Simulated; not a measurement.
# C2H5AlBrCl at 3 levels of theory: results, times and hardware

C2H5AlBrCl (SMILES [CH3][Al]([Cl])[CH2]Br) has 10 atoms, and is taken here as neutral and with spin multiplicity 1. A run at the CCSD(T)/def2-SVP level (121 basis functions) took 26 s, on 2 threads of an Intel Xeon at 2.5 GHz (Skylake/Cascade Lake). Every run below took under a minute.

Neighbour distances: C–Br 1.94 Å, Al–Cl 2.10 Å, Al–C 1.94 to 1.97 Å, C–H 1.10 Å. Single points, computed with an electronic-structure code. Each one ran with 2 threads of an Intel Xeon at 2.5 GHz (Skylake/Cascade Lake).

| Method | Basis | Energy (hartree) | Correlation energy (hartree) | Wall time | Notes |
| --- | --- | --- | --- | --- | --- |
| MP2 | def2-TZVPP (264 functions) | −3353.50848 | −0.88952 | 17 s | 21 frozen orbitals |
| CCSD(T) | def2-SVP (121 functions) | −3352.74644 | −0.77337 | 26 s | 21 frozen orbitals |

No cost ratio is given, since the runs differ in settings.

Another geometry was used too. Neighbour distances: C–Br 1.97 Å, Al–Cl 2.02 Å, Al–C 1.98 to 2.03 Å, C–H 1.09 Å. Single point, run with an electronic-structure code. Settings: def2-SVP (121 functions); no search from other starts. r²SCAN-D4 took 4.8 s on 2 threads of an Intel Xeon at 2.5 GHz (Skylake/Cascade Lake). Result: energy −3355.38253 hartree, HOMO–LUMO gap 4.77 eV.

The CCSD(T)/def2-SVP run was launched with `dft run input.yaml --threads 2 --pin off --max-ram 5220MiB --events-out events.jsonl --progress --plain --runs-dir runs`.

Times are wall-clock times, each measured once on a shared host, where other jobs can slow it. The program was a development build of December 2026, and later builds may differ in speed. Unless noted, its times include a search for a lower state from other starts. The results hold for the settings shown, and need not be converged.
